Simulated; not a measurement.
# What PBE and CCSD(T) cost for C2H2AlO

C2H2AlO has 6 atoms, and is taken here with a charge of +1 and with spin multiplicity 1. A run at the CCSD(T)/def2-TZVPP level (163 basis functions) needed 23 s, on 2 threads of an Arm Neoverse V1. Every run below took under a minute.

Neighbour distances: Al–C 2.38 Å, C–O 1.13 Å, C–C 1.35 Å, C–H 1.09 Å. Single points, run with an electronic-structure code. Settings: def2-TZVPP (163 functions). Each run used 2 threads of an Arm Neoverse V1.

| Method | Energy (hartree) | Correlation energy (hartree) | HOMO–LUMO gap (eV) | Wall time | Notes |
| --- | --- | --- | --- | --- | --- |
| PBE-D4 | −394.53837 | – | – | 1.7 s |  |
| r²SCAN-D4 | −394.72722 | – | – | 3.5 s |  |
| B3LYP-D4 | −394.87449 | – | – | 2.2 s |  |
| PBE0-D4 | −394.55486 | – | 5.25 | 2.2 s |  |
| ωB97M-V | −394.78347 | – | – | 7.5 s |  |
| CCSD(T) | −394.10439 | −0.62168 | – | 23 s | 8 frozen orbitals |

With matching settings and hardware, r²SCAN-D4 took about 2.1 times as long as PBE-D4, ωB97M-V about 4.5 times and CCSD(T) about 14 times.

The CCSD(T) run was launched with `dft run in.yaml --threads 2 --pin off --events-out ev --progress --plain --max-ram 4352MiB`.

Times are wall-clock times, each measured once on a shared host, where other jobs can slow it. The times of the program are those of a development build of December 2026. Unless noted, its times include a search for a lower state from other starts. Results belong to these settings; their convergence is not shown here.
